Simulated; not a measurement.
# C4H4F4O at 3 levels of theory: results, times and hardware

C4H4F4O (SMILES C=C(O)C(F)C(F)(F)F) has 13 atoms, and is taken here as neutral and with spin multiplicity 1. A run at the CCSD(T)/def2-SVP level (146 basis functions) took 98 s, on 2 threads of an Arm Neoverse V2.

Neighbour distances include: C–F 1.33 to 1.38 Å, C–O 1.34 Å, C–C 1.34 to 1.53 Å, O–H 0.97 Å. Single points, run with an electronic-structure code. Each run used 2 threads of an Arm Neoverse V2.

| Method | Basis | Energy (hartree) | Correlation energy (hartree) | Wall time | Notes |
| --- | --- | --- | --- | --- | --- |
| MP2 | def2-TZVPP (335 functions) | −628.53477 | −1.86440 | 17 s | 9 frozen orbitals |
| CCSD(T) | def2-SVP (146 functions) | −627.42488 | −1.52044 | 98 s | 9 frozen orbitals |

No ratio is drawn from the two times, since the runs differ in settings.

Another geometry was used too. Neighbour distances include: C–F 1.33 to 1.37 Å, C–O 1.35 Å, C–C 1.33 to 1.54 Å, O–H 0.97 Å. Single point, run with an electronic-structure code. Settings: def2-SVP (146 functions); no search from other starts. r²SCAN-D4 took 3.6 s on 2 threads of an Arm Neoverse V2. Result: energy −628.63906 hartree, HOMO–LUMO gap 5.37 eV.

The CCSD(T)/def2-SVP run was launched with `dft run input.yaml --threads 2 --pin off --max-ram 5220MiB --events-out events.jsonl --progress --plain --runs-dir runs`.

Times are wall-clock times, each measured once on a shared host, where other jobs can slow it. The times of the program are those of a development build of December 2026. Unless noted, its times include a search for a lower state from other starts. The results hold for the settings shown, and need not be converged.
